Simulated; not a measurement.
# What HF and r²SCAN cost for CH4F3NTi

CH4F3NTi has 10 atoms, and is taken here as neutral and with spin multiplicity 1. A run at the r²SCAN-D4/def2-SVP level (121 basis functions) needed 3.6 s, on 2 threads of an Arm Neoverse V1. Every run below took under ten seconds.

Neighbour distances include: Ti–F 1.71 to 1.72 Å, Ti–N 2.18 Å, C–N 1.40 Å, N–H 1.03 Å. Single points, computed with an electronic-structure code. Hardware for each run: 2 threads of an Arm Neoverse V1.
- r²SCAN-D4 (def2-SVP, 121 functions; no search from other starts): 3.6 s; energy −1243.79798 hartree, HOMO–LUMO gap 0.84 eV
- HF (STO-3G, 47 functions): 0.79 s; energy −1227.54415 hartree

No cost ratio is given, since the runs differ in settings.

The r²SCAN-D4/def2-SVP run was launched with `dft run input.yaml --threads 2 --pin off --max-ram 5220MiB --events-out events.jsonl --progress --plain --runs-dir runs`.

Times are wall-clock times, each measured once on a shared host, where other jobs can slow it. The program was a development build of December 2026, and later builds may differ in speed. Unless noted, its times include a search for a lower state from other starts. The results hold for the settings shown, and need not be converged.
